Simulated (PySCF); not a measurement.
# C5H5NO2 at 2 levels of theory: results, times and hardware

C5H5NO2 (SMILES N#CC1(C(=O)O)CC1) has 13 atoms, and is taken here as neutral and with spin multiplicity 1. An NMR calculation at the PBE0/IGLO-II level (206 basis functions) finished in 19 s in PySCF, on 1 thread of an AMD EPYC 7B13 (Zen 3). Every run below took under a minute.

Neighbour distances include: C–O 1.20 to 1.33 Å, C–N 1.14 Å, C–C 1.42 to 1.52 Å, O–H 0.97 Å. NMR calculations, computed with PySCF 2.14.0 (with in-house routines). Settings: density fitting. Each run used 1 thread of an AMD EPYC 7B13 (Zen 3).

| Method | Basis | Mean C shielding (ppm) | Mean H shielding (ppm) | HOMO–LUMO gap (eV) | Wall time | Notes |
| --- | --- | --- | --- | --- | --- | --- |
| revPBE | pcSseg-1 (161 functions) | 111.4 | 28.94 | 5.60 | 13 s | continuum solvent, chloroform |
| PBE0 | IGLO-II (206 functions) | 118.1 | 29.66 | 8.16 | 19 s |  |

No cost ratio is given, since the runs differ in settings.

Each time is the wall time of a single run on a host shared with other jobs, which makes it rough. Results belong to these settings; their convergence is not shown here.
